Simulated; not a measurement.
# Timings for CH9FGe2N2: r²SCAN, CCSD(T) and more

CH9FGe2N2 (SMILES C[NH][GeH]([NH2])[GeH2][F]) has 15 atoms, and is taken here as neutral and with spin multiplicity 1. A run at the CCSD(T)/def2-SVP level (165 basis functions) finished in 66 s, on 4 threads of an Arm Neoverse V2. Every run below took under five minutes.

Neighbour distances include: Ge–Ge 2.47 Å, Ge–F 1.78 Å, Ge–N 1.84 Å, C–N 1.45 Å. Single points, run with an electronic-structure code. Hardware for each run: 4 threads of an Arm Neoverse V2.

| Method | Basis | Energy (hartree) | Correlation energy (hartree) | Wall time | Notes |
| --- | --- | --- | --- | --- | --- |
| MP2 | def2-TZVPP (346 functions) | −4403.71968 | −1.37205 | 9.9 s | 22 frozen orbitals |
| CCSD(T) | def2-SVP (165 functions) | −4402.71555 | −1.20622 | 66 s | 22 frozen orbitals |

No cost ratio is given, since the runs differ in settings.

Another geometry was used too. Neighbour distances include: Ge–Ge 2.45 Å, Ge–F 1.78 Å, Ge–N 1.82 Å, C–N 1.45 Å. Single point, run with an electronic-structure code. Settings: def2-SVP (165 functions); no search from other starts. r²SCAN-D4 took 2.2 s on 4 threads of an Arm Neoverse V2. Result: energy −4406.06745 hartree.

The CCSD(T)/def2-SVP run was launched with `dft run input.yaml --threads 4 --pin off --max-ram 7830MiB --events-out events.jsonl --progress --plain --runs-dir runs`.

Each time is the wall time of a single run on a host shared with other jobs, which makes it rough. The times of the program are those of a development build of December 2026. Unless noted, its times include a search for a lower state from other starts. The results hold for the settings shown, and need not be converged.
